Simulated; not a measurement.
# What r²SCAN and CCSD(T) cost for ZnSiH4O2

ZnSiH4O2 has 8 atoms, and is taken here as neutral and with spin multiplicity 3, which need not be its ground state. A run at the CCSD(T)/def2-SVP level (97 basis functions) finished in 43 s, on 2 threads of an Arm Neoverse V2.

Neighbour distances: Zn–O 1.85 Å, Si–O 1.62 to 1.71 Å, Zn–H 1.65 to 1.86 Å, O–H 0.97 Å. Single points, computed with an electronic-structure code. Settings: unrestricted. Each run used 2 threads of an Arm Neoverse V2.

| Method | Basis | Energy (hartree) | Correlation energy (hartree) | Wall time | Notes |
| --- | --- | --- | --- | --- | --- |
| MP2 | def2-TZVPP (224 functions) | −2220.20267 | −1.43973 | 16 s | 12 frozen orbitals |
| CCSD(T) | def2-SVP (97 functions) | −2219.08065 | −0.86698 | 43 s | 12 frozen orbitals |

No ratio is drawn from the two times, since the runs differ in settings.

Another geometry was used too. Neighbour distances: Zn–O 2.01 Å, Si–O 1.52 to 1.61 Å, Zn–H 1.53 to 1.61 Å, O–H 0.95 Å. Single point, computed with an electronic-structure code. Settings: def2-SVP (97 functions); unrestricted; no search from other starts. r²SCAN-D4 took 3.9 s on 2 threads of an Arm Neoverse V2. Result: energy −2221.04898 hartree.

The CCSD(T)/def2-SVP run was launched with `dft run input.yaml --threads 2 --pin off --max-ram 5220MiB --events-out events.jsonl --progress --plain --runs-dir runs`.

Each time is the wall time of a single run on a host shared with other jobs, which makes it rough. The program was a development build of December 2026, and later builds may differ in speed. Unless noted, its times include a search for a lower state from other starts. Results belong to these settings; their convergence is not shown here.
